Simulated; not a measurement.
# What r²SCAN and CCSD(T) cost for C3H7NOSi2

C3H7NOSi2 (SMILES C#C[SiH](C=O)N[SiH3]) has 14 atoms, and is taken here as neutral and with spin multiplicity 1. A run at the CCSD(T)/def2-SVP level (141 basis functions) finished in 24 s, on 2 threads of an Intel Xeon Platinum 8375C (Ice Lake).

Neighbour distances include: Si–N 1.73 to 1.78 Å, Si–C 1.84 to 1.94 Å, C–O 1.22 Å, C–C 1.23 Å. Single points, computed with an electronic-structure code. Each run used 2 threads of an Intel Xeon Platinum 8375C (Ice Lake).
- MP2 (def2-TZVPP, 337 functions; 15 frozen orbitals): 14 s; energy −826.09539 hartree, correlation energy −1.13870 hartree
- CCSD(T) (def2-SVP, 141 functions; 15 frozen orbitals): 24 s; energy −825.47158 hartree, correlation energy −1.01446 hartree

No ratio is drawn from the two times, since the runs differ in settings.

Another geometry was used too. Neighbour distances include: Si–N 1.71 to 1.76 Å, Si–C 1.85 to 1.91 Å, C–O 1.21 Å, C–C 1.20 Å. Single point, run with an electronic-structure code. Settings: def2-SVP (141 functions); no search from other starts. r²SCAN-D4 took 2.4 s on 2 threads of an Intel Xeon Platinum 8375C (Ice Lake). Result: energy −826.88432 hartree, HOMO–LUMO gap 3.35 eV.

The CCSD(T)/def2-SVP run was launched with `dft run input.yaml --threads 2 --pin off --max-ram 5220MiB --events-out events.jsonl --progress --plain --runs-dir runs`.

Times are wall-clock times, each measured once on a shared host, where other jobs can slow it. The program was a development build of December 2026, and later builds may differ in speed. Unless noted, its times include a search for a lower state from other starts. Results belong to these settings; their convergence is not shown here.
